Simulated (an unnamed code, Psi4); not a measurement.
Na2H2 at 9 levels of theory: results, times and hardware

Na2H2 has 4 atoms, and is taken here with a charge of +1 and with spin multiplicity 2. A run at the MP3/cc-pVTZ level (96 basis functions) took 27 s in Psi4, on 1 thread of an Intel Xeon 6975P-C (Granite Rapids).

Neighbour distances: Na–Na 2.68 Å, Na–H 1.90 to 1.92 Å. Single points, computed with Psi4 1.11. Settings: unrestricted. Hardware for each run: 1 thread of an Intel Xeon 6975P-C (Granite Rapids).

Method      Basis                   Energy (hartree)  Correlation energy (hartree)  Wall time  Notes
HF          3-21G (30 functions)    −322.57513        –                             1.4 s
B3LYP       6-31G* (40 functions)   −325.49024        –                             4.8 s
HSE06       cc-pVTZ (96 functions)  −325.31141        –                             2.0 min    also forces
TPSSh       cc-pVTZ (96 functions)  −325.51759        –                             65 s       also forces
DSD-PBEP86  cc-pVTZ (96 functions)  −324.97356        –                             20 s       2 frozen orbitals; density fitting for correlation
MP3         cc-pVTZ (96 functions)  −324.65747        −0.06466                      27 s       2 frozen orbitals

No ratio to HF/3-21G is drawn for the higher levels, since the runs differ in settings.

Another geometry was used too. Neighbour distances: Na–Na 2.81 Å, Na–H 2.11 Å. Single points, computed with the unnamed code. Settings: def2-TZVP (76 functions); unrestricted. Each one ran with 4 threads of an Arm Neoverse V2.

Method     Energy (hartree)  Notes
PBE-D4     −325.25598        no search from other starts; started from an earlier run
r²SCAN-D4  −325.43333        no search from other starts; started from an earlier run
PBE0-D4    −325.28289

No ratio to PBE-D4 is drawn for r²SCAN-D4 or PBE0-D4, because of different settings or a start from an earlier run.

The MP3/cc-pVTZ run was launched with:
    python calc.py

Times are wall-clock times, each measured once on a host shared with other jobs, which makes it rough. The unnamed code was a development build of December 2026. Results belong to these settings; their convergence is not shown here.
